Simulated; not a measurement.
# How long does CCSD(T) take for C3H4SSi?

C3H4SSi has 9 atoms, and is taken here as neutral and with spin multiplicity 1. A run at the CCSD(T)/def2-TZVPP level (233 basis functions) finished in 3.2 min, on 2 threads of an Arm Neoverse V1.

Neighbour distances include: C–S 1.88 to 1.92 Å, Si–C 1.83 Å, C–C 1.31 to 1.33 Å, Si–H 1.48 to 1.49 Å. Single points, run with an electronic-structure code. Hardware for each run: 2 threads of an Arm Neoverse V1.

| Method | Basis | Energy (hartree) | Correlation energy (hartree) | HOMO–LUMO gap (eV) | Dipole (D) | Wall time | Notes |
| --- | --- | --- | --- | --- | --- | --- | --- |
| LDA | def2-TZVPP (233 functions) | −800.67618 | – | 2.39 | – | 3.0 s |  |
| revPBE-D4 | def2-TZVPP (233 functions) | −804.15404 | – | 2.50 | – | 4.4 s |  |
| B97M-V | def2-TZVPP (233 functions) | −804.11789 | – | 3.05 | – | 17 s |  |
| r²SCAN-D4 | def2-TZVPP (233 functions) | −804.16342 | – | 2.88 | 0.57 | 10 s | also forces |
| HF | ANO-RCC-VTZP (214 functions) | −804.00253 | – | – | – | 11 s |  |
| BHLYP-D4 | def2-TZVPP (233 functions) | −804.21022 | – | 6.60 | – | 7.0 s |  |
| HSE06-D4 | def2-TZVPP (233 functions) | −803.86529 | – | 3.79 | – | 7.5 s |  |
| PBE0-D4 | def2-TZVPP (233 functions) | −803.88605 | – | 4.57 | – | 7.0 s |  |
| B2PLYP | def2-TZVPP (233 functions) | −803.93293 | – | – | – | 10 s | 13 frozen orbitals |
| MP2 | def2-QZVPP (431 functions) | −803.10558 | −0.82185 | – | – | 50 s | 13 frozen orbitals |
| RPA@PBE | def2-TZVPP (233 functions) | −803.46733 | −1.26827 | – | – | 8.0 s | 13 frozen orbitals |
| CCSD(T) | def2-TZVPP (233 functions) | −803.10193 | −0.84377 | – | – | 3.2 min | 13 frozen orbitals |

On like hardware and at like settings, B2PLYP/def2-TZVPP took about 3.3 times as long as LDA/def2-TZVPP, RPA@PBE/def2-TZVPP about 2.7 times and CCSD(T)/def2-TZVPP about 63 times. No ratio to LDA/def2-TZVPP is drawn for r²SCAN-D4/def2-TZVPP or MP2/def2-QZVPP, since the runs differ in settings.

The CCSD(T)/def2-TZVPP run was launched with `dft run in.yaml --threads 2 --pin off --events-out ev --progress --plain --max-ram 4352MiB`.

Each time is the wall time of a single run on a host shared with other jobs, which makes it rough. The times of the program are those of a development build of December 2026. Unless noted, its times include a search for a lower state from other starts. The results hold for the settings shown, and need not be converged.
